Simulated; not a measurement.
# C2H5AlGe: results and run times by method

C2H5AlGe has 9 atoms, and is taken here as neutral and with spin multiplicity 1. A run at the CCSD(T)/def2-SVP level (103 basis functions) took 13 s, on 2 threads of an Intel Xeon at 2.5 GHz (Skylake/Cascade Lake). Every run below took under a minute.

Neighbour distances include: Al–Ge 2.58 Å, Ge–C 1.90 Å, Al–C 1.96 to 2.11 Å, C–C 1.49 Å. Single points, computed with an electronic-structure code. Each one ran with 2 threads of an Intel Xeon at 2.5 GHz (Skylake/Cascade Lake).

| Method | Basis | Energy (hartree) | Correlation energy (hartree) | Wall time | Notes |
| --- | --- | --- | --- | --- | --- |
| MP2 | def2-TZVPP (222 functions) | −2396.56401 | −0.66807 | 15 s | 16 frozen orbitals |
| CCSD(T) | def2-SVP (103 functions) | −2396.08549 | −0.62478 | 13 s | 16 frozen orbitals |

No ratio is drawn from the two times, since the runs differ in settings.

The CCSD(T)/def2-SVP run was launched with `dft run input.yaml --threads 2 --pin off --max-ram 4350MiB --events-out events.jsonl --progress --plain --runs-dir runs`.

Times are wall-clock times, each measured once on a host shared with other jobs, which makes it rough. The times of the program are those of a development build of December 2026. Unless noted, its times include a search for a lower state from other starts. The results hold for the settings shown, and need not be converged.
